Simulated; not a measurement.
# LiGeN3H at 2 levels of theory: results, times and hardware

LiGeN3H has 6 atoms, and is taken here with a charge of −1 and with spin multiplicity 1. A run at the r²SCAN-D4/def2-SVPD level (118 basis functions) took 2.4 s, on 2 threads of an Arm Neoverse V1. Every run below took under ten seconds.

Neighbour distances: Ge–N 1.63 Å, N–N 1.15 Å, Li–N 1.99 to 2.04 Å, Li–H 1.42 Å. No bond of normal length joins GeN and LiN2H, which come within 2.40 Å. Single points, computed with an electronic-structure code. Each run used 2 threads of an Arm Neoverse V1.
- r²SCAN-D4 (def2-SVPD, 118 functions; no search from other starts): 2.4 s; energy −2248.83871 hartree
- HF (STO-3G, 39 functions): 0.20 s; energy −2220.67164 hartree

No ratio is drawn from the two times, since the runs differ in settings.

The r²SCAN-D4/def2-SVPD run was launched with `dft run input.yaml --threads 2 --pin off --max-ram 4350MiB --events-out events.jsonl --progress --plain --runs-dir runs`.

Times are wall-clock times, each measured once on a shared host, where other jobs can slow it. The times of the program are those of a development build of December 2026. Unless noted, its times include a search for a lower state from other starts. Results belong to these settings; their convergence is not shown here.
